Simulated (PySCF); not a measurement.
# What LDA and PBE0 cost for C5H7NS

C5H7NS (SMILES N#CC1CCSC1) has 14 atoms, and is taken here as neutral and with spin multiplicity 1. An NMR calculation at the PBE0/pcSseg-1 level (161 basis functions) finished in 29 s in PySCF, on 1 thread of an Arm Neoverse V1. Every run below took under a minute.

Neighbour distances: C–S 1.83 Å, C–N 1.14 Å, C–C 1.44 to 1.53 Å, C–H 1.09 to 1.10 Å. NMR calculations, run with PySCF 2.14.0 (with in-house routines). Settings: density fitting. Hardware for each run: 1 thread of an Arm Neoverse V1.

| Method | Basis | Mean C shielding (ppm) | Mean H shielding (ppm) | HOMO–LUMO gap (eV) | Wall time | Notes |
| --- | --- | --- | --- | --- | --- | --- |
| LDA | 6-31++G** (172 functions) | 142.4 | 28.20 | 4.32 | 16 s | continuum solvent, benzene; also field gradients and a triplet excitation |
| HSE06 | MINI (46 functions) | 180.9 | 28.30 | 6.20 | 6.8 s |  |
| PBE0 | pcSseg-1 (161 functions) | 132.3 | 29.04 | 6.91 | 29 s | also field gradients and fields on a grid |

No ratio to LDA/6-31++G** is drawn for HSE06/MINI or PBE0/pcSseg-1, since the runs differ in settings.

Times are wall-clock times, each measured once on a shared host, where other jobs can slow it. The results hold for the settings shown, and need not be converged.
